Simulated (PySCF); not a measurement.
# Timings for C4H3N2: PBE, PBE0 and more

C4H3N2 (SMILES [c]1ncccn1) has 9 atoms, and is taken here as neutral and with spin multiplicity 2. A run at the PBE0-D3(BJ)/def2-TZVP level (204 basis functions) finished in 26 s in PySCF, on 1 thread of an Arm Neoverse N1.

Neighbour distances: C–N 1.30 to 1.34 Å, C–C 1.39 Å, C–H 1.09 to 1.10 Å. Single points, computed with PySCF 2.14.0 (with in-house routines). Settings: def2-TZVP (204 functions); unrestricted; density fitting. Each one ran with 1 thread of an Arm Neoverse N1.
- BLYP-D3(BJ): 32 s; energy −263.67904 hartree, dipole 3.54 D
- PBE-D3(BJ): 32 s; energy −263.43195 hartree, dipole 3.52 D
- r²SCAN-D3(BJ): 71 s; energy −263.59775 hartree, dipole 3.48 D
- PBE0-D3(BJ): 26 s; energy −263.43799 hartree, dipole 3.53 D

At the same numerical settings on the same kind of machine, PBE0-D3(BJ) took about 0.82 times as long as PBE-D3(BJ). A ratio under one can come from fewer iterations or a quieter host. No ratio to PBE-D3(BJ) is drawn for r²SCAN-D3(BJ), since the runs differ in settings.

Each time is the wall time of a single run on a shared host, where other jobs can slow it. The results hold for the settings shown, and need not be converged.
